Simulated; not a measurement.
# How long does r²SCAN take for AlSnH3SO?

AlSnH3SO has 7 atoms, and is taken here as neutral and with spin multiplicity 1. A run at the r²SCAN-D4/def2-SVP level (91 basis functions) took 1.6 s, on 1 thread of an Intel Xeon 6975P-C (Granite Rapids). Every run below took under ten seconds.

Neighbour distances include: Sn–S 2.69 Å, Al–Sn 3.20 Å, Sn–O 2.30 Å, Al–S 2.38 Å. Single points, run with an electronic-structure code. Each one ran with 1 thread of an Intel Xeon 6975P-C (Granite Rapids).

| Method | Basis | Energy (hartree) | Wall time | Notes |
| --- | --- | --- | --- | --- |
| r²SCAN-D4 | def2-SVP (91 functions) | −931.75500 | 1.6 s | no search from other starts; core potential |
| HF | STO-3G (53 functions) | −6671.09414 | 0.52 s |  |

No cost ratio is given, since the runs differ in settings.

The r²SCAN-D4/def2-SVP run was launched with `dft run input.yaml --threads 1 --pin off --max-ram 2610MiB --events-out events.jsonl --progress --plain --runs-dir runs`.

Each time is the wall time of a single run on a shared host, where other jobs can slow it. The program was a development build of December 2026, and later builds may differ in speed. Unless noted, its times include a search for a lower state from other starts. The results hold for the settings shown, and need not be converged.
